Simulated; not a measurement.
# What PBE and HSE06 cost for Ga36PN35

The system is a supercell of composition Ga36PN35. A run at the HSE06 level (72 atoms, 1×1×1 shifted k mesh) needed 25 s, on one NVIDIA H100 GPU and 4 threads of an AMD EPYC 7R13 (Zen 3), building on an earlier run.

Cell: 72 atoms, edges of 9.656, 9.656 and 10.487 Å, angles of 90°, 90° and 120°, 11.76 Å³ per atom. Single points with forces, computed with an electronic-structure code. Settings: no spin polarisation. Hardware for each run: one NVIDIA H100 GPU and 4 threads of an AMD EPYC 7R13 (Zen 3).
- PBE (plane waves to 420 eV with PAW (an earlier set); 2×2×2 shifted mesh; started from an earlier run; also populations and analysis of states): 9.8 s; gap 2.46 eV, largest force 0.029 eV/Å
- r²SCAN (plane waves to 500 eV with PAW (an earlier set); 2×2×2 shifted mesh): 5.8 s; gap 2.86 eV, largest force 0.080 eV/Å
- HSE06 (plane waves to 420 eV with PAW (an earlier set); 1×1×1 shifted mesh; started from an earlier run; also populations and analysis of states): 25 s; gap 4.48 eV, largest force 0.122 eV/Å

No ratio to PBE is drawn for r²SCAN or HSE06, since the runs differ in settings.

Each time is the wall time of a single run on a shared host, where other jobs can slow it. Other jobs may have used the GPU too. The times of the program are those of a development build of December 2026. Gaps lie between the cell's highest filled and lowest empty level on the k mesh. The 1×1×1 mesh is coarse, and a denser one would cost more. Results belong to these settings; their convergence is not shown here.
